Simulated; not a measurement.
# C2HCl3Hf at 11 levels of theory: results, times and hardware

C2HCl3Hf (SMILES C#[C][Hf]([Cl])([Cl])[Cl]) has 7 atoms, and is taken here as neutral and with spin multiplicity 1. A run at the CCSD(T)/def2-TZVPP level (258 basis functions) finished in 4.7 min, on 4 threads of an Arm Neoverse V2. Every run below took under five minutes.

Neighbour distances: Hf–Cl 2.32 Å, Hf–C 2.15 Å, C–C 1.21 Å, C–H 1.07 Å. Single points, computed with an electronic-structure code. Settings: core potential. Hardware for each run: 4 threads of an Arm Neoverse V2.

| Method | Basis | Energy (hartree) | Correlation energy (hartree) | HOMO–LUMO gap (eV) | Dipole (D) | Wall time | Notes |
| --- | --- | --- | --- | --- | --- | --- | --- |
| LDA | def2-TZVPP (258 functions) | −1500.41705 | – | 4.35 | – | 1.7 s |  |
| BLYP-D4 | def2-TZVPP (258 functions) | −1505.66828 | – | 4.36 | – | 3.1 s |  |
| B97M-V | def2-TZVPP (258 functions) | −1505.36534 | – | 4.84 | – | 12 s |  |
| r²SCAN-D4 | def2-TZVPP (258 functions) | −1505.59616 | – | 4.81 | 1.67 | 7.0 s | also forces |
| CAM-B3LYP-D4 | def2-TZVPP (258 functions) | −1505.66390 | – | 8.79 | – | 5.0 s |  |
| HSE06-D4 | def2-TZVPP (258 functions) | −1505.11661 | – | 5.61 | – | 4.9 s |  |
| PBE0-D4 | def2-TZVPP (258 functions) | −1505.14517 | – | 6.39 | – | 4.4 s |  |
| B2PLYP | def2-TZVPP (258 functions) | −1505.15229 | – | – | – | 7.5 s | 17 frozen orbitals |
| MP2 | def2-QZVPP (435 functions) | −1503.92407 | −1.29745 | – | – | 18 s | 17 frozen orbitals |
| RPA@PBE | def2-TZVPP (258 functions) | −1504.34891 | −1.84528 | – | – | 7.5 s | 17 frozen orbitals |
| CCSD(T) | def2-TZVPP (258 functions) | −1503.85942 | −1.27414 | – | – | 4.7 min | 17 frozen orbitals |

With matching settings and hardware, B2PLYP/def2-TZVPP took about 4.4 times as long as LDA/def2-TZVPP, RPA@PBE/def2-TZVPP about 4.4 times and CCSD(T)/def2-TZVPP about 160 times. No ratio to LDA/def2-TZVPP is drawn for r²SCAN-D4/def2-TZVPP or MP2/def2-QZVPP, since the runs differ in settings.

The CCSD(T)/def2-TZVPP run was launched with `dft run in.yaml --threads 4 --pin off --events-out ev --progress --plain --max-ram 10444MiB`.

Each time is the wall time of a single run on a host shared with other jobs, which makes it rough. The program was a development build of December 2026, and later builds may differ in speed. Unless noted, its times include a search for a lower state from other starts. The results hold for the settings shown, and need not be converged.
